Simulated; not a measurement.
# What LDA and CCSD(T) cost for CH4BrNOSi

CH4BrNOSi (SMILES OC(Br)=N[SiH3]) has 9 atoms, and is taken here as neutral and with spin multiplicity 1. A run at the CCSD(T)/def2-TZVPP level (239 basis functions) took 2.4 min, on 4 threads of an AMD EPYC 7B13 (Zen 3). Every run below took under five minutes.

Neighbour distances include: C–Br 1.92 Å, Si–N 1.74 Å, C–O 1.33 Å, C–N 1.24 Å. Single points, computed with an electronic-structure code. Each run used 4 threads of an AMD EPYC 7B13 (Zen 3).

| Method | Basis | Energy (hartree) | Correlation energy (hartree) | HOMO–LUMO gap (eV) | Dipole (D) | Wall time | Notes |
| --- | --- | --- | --- | --- | --- | --- | --- |
| LDA | def2-TZVPP (239 functions) | −3028.17088 | – | 4.99 | – | 1.1 s |  |
| BLYP-D4 | def2-TZVPP (239 functions) | −3034.23035 | – | 5.07 | – | 1.8 s |  |
| B97M-V | def2-TZVPP (239 functions) | −3033.66175 | – | 5.78 | – | 6.5 s |  |
| r²SCAN-D4 | def2-TZVPP (239 functions) | −3034.10309 | – | 5.58 | 1.31 | 4.2 s | also forces |
| HSE06-D4 | def2-TZVPP (239 functions) | −3033.61494 | – | 6.62 | – | 3.1 s |  |
| PBE0-D4 | def2-TZVPP (239 functions) | −3033.62551 | – | 7.40 | – | 2.9 s |  |
| r²SCAN0-D4 | def2-TZVPP (239 functions) | −3034.06995 | – | 7.74 | – | 4.5 s |  |
| PBE-QIDH | def2-TZVPP (239 functions) | −3033.19843 | – | – | – | 5.5 s | 17 frozen orbitals |
| MP2 | def2-QZVPP (450 functions) | −3032.38310 | −1.36676 | – | – | 18 s | 17 frozen orbitals |
| RPA@PBE | def2-TZVPP (239 functions) | −3032.44468 | −1.56600 | – | – | 4.2 s | 17 frozen orbitals |
| CCSD(T) | def2-TZVPP (239 functions) | −3032.01360 | −1.06341 | – | – | 2.4 min | 17 frozen orbitals |

On like hardware and at like settings, PBE-QIDH/def2-TZVPP took about 5.0 times as long as LDA/def2-TZVPP, RPA@PBE/def2-TZVPP about 3.7 times and CCSD(T)/def2-TZVPP about 130 times. No ratio to LDA/def2-TZVPP is drawn for r²SCAN-D4/def2-TZVPP or MP2/def2-QZVPP, since the runs differ in settings.

The CCSD(T)/def2-TZVPP run was launched with `dft run in.yaml --threads 4 --pin off --events-out ev --progress --plain --max-ram 10444MiB`.

Each time is the wall time of a single run on a shared host, where other jobs can slow it. The times of the program are those of a development build of December 2026. Unless noted, its times include a search for a lower state from other starts. The results hold for the settings shown, and need not be converged.
